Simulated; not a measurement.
# The cost of calculations on AlBH2ClF

AlBH2ClF has 6 atoms, and is taken here as neutral and with spin multiplicity 1. A run at the CCSD(T)/def2-TZVPP level (174 basis functions) finished in 10 s, on 2 threads of an AMD EPYC 9R45 (Zen 5).

Neighbour distances include: Al–Cl 2.46 Å, B–Cl 1.96 Å, Al–F 1.92 Å, B–F 1.51 Å. Single points, computed with an electronic-structure code. Settings: def2-TZVPP (174 functions). Each one ran with 2 threads of an AMD EPYC 9R45 (Zen 5).

| Method | Energy (hartree) | Correlation energy (hartree) | HOMO–LUMO gap (eV) | Wall time | Notes |
| --- | --- | --- | --- | --- | --- |
| PBE-D4 | −828.22899 | – | – | 0.65 s |  |
| r²SCAN-D4 | −828.56874 | – | – | 1.2 s |  |
| B3LYP-D4 | −828.74263 | – | – | 0.85 s |  |
| PBE0-D4 | −828.29325 | – | 5.22 | 0.90 s |  |
| ωB97M-V | −828.61827 | – | – | 2.5 s |  |
| CCSD(T) | −827.54669 | −0.68005 | – | 10 s | 12 frozen orbitals |

On like hardware and at like settings, ωB97M-V took about 2.0 times as long as r²SCAN-D4, and CCSD(T) about 8.3 times. No ratio to r²SCAN-D4 is drawn for B3LYP-D4 or PBE0-D4, because of a very short run.

The CCSD(T) run was launched with `dft run in.yaml --threads 2 --pin off --events-out ev --progress --plain --max-ram 4352MiB`.

Times are wall-clock times, each measured once on a shared host, where other jobs can slow it. The times of the program are those of a development build of December 2026. Unless noted, its times include a search for a lower state from other starts. Results belong to these settings; their convergence is not shown here.
